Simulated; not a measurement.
# What PBEsol and PBE0 cost for GaP

The system is a periodic cell of composition GaP. A run at the PBE0 level (64 atoms, 1×1×1 shifted k mesh) finished in 9.9 min, on 7 threads of an Arm Neoverse V2.

Cell: 64 atoms, space group P1, edges of 10.877 Å, angles of 90°, 20.11 Å³ per atom. Single points with forces, populations and analysis of states, computed with an electronic-structure code. Settings: plane waves to 420 eV with PAW; a 1×1×1 shifted k mesh; no spin polarisation; symmetry off. Each one ran with 7 threads of an Arm Neoverse V2.
- PBEsol (also stress): 53 s; gap 1.63 eV, largest force 4.273 eV/Å
- PBE0: 9.9 min; gap 3.16 eV, largest force 4.556 eV/Å

No cost ratio is given, since the runs differ in settings. The gap is 1.53 eV wider with PBE0 than with PBEsol. The forces show that the atoms are well away from equilibrium.

The PBE0 run was launched with `dft run in.yaml --threads 7 --pin off --max-ram 13300MiB --runs-dir r --events-out ev --progress --plain`.

Each time is the wall time of a single run on a shared host, where other jobs can slow it. The program was a development build of December 2026, and later builds may differ in speed. Gaps are read on the k mesh, which can miss the band edges. The results hold for the settings shown, and need not be converged.
